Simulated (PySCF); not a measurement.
Timings for C3H11CeO4: HF and B3LYP

C3H11CeO4 has 19 atoms, and is taken here with a charge of +1 and with spin multiplicity 1. A run at the B3LYP level (183 basis functions) took 24 s in PySCF, on 4 threads of an Arm Neoverse N1, building on an earlier run. Every run below took under a minute.

Neighbour distances include: Ce–O 2.02 to 2.49 Å, Ce–C 3.42 Å, C–O 1.41 Å, O–H 0.97 Å. Single points with forces, computed with PySCF 2.14.0. Settings: Ce lcecp-2-SVP with ECP46, O def2-SVP, C def2-SVP, H def2-SVP (183 functions); density fitting; started from an earlier run. Hardware for each run: 4 threads of an Arm Neoverse N1.

Method  Energy (hartree)  HOMO–LUMO gap (eV)  Wall time
HF      −457.17345        12.93               10 s
B3LYP   −460.06146        6.24                24 s

No cost ratio is given, because of a start from an earlier run.

The B3LYP run was launched with:
    OMP_NUM_THREADS=4 python run.py

Each time is the wall time of a single run on a host shared with other jobs, which makes it rough. Results belong to these settings; their convergence is not shown here.
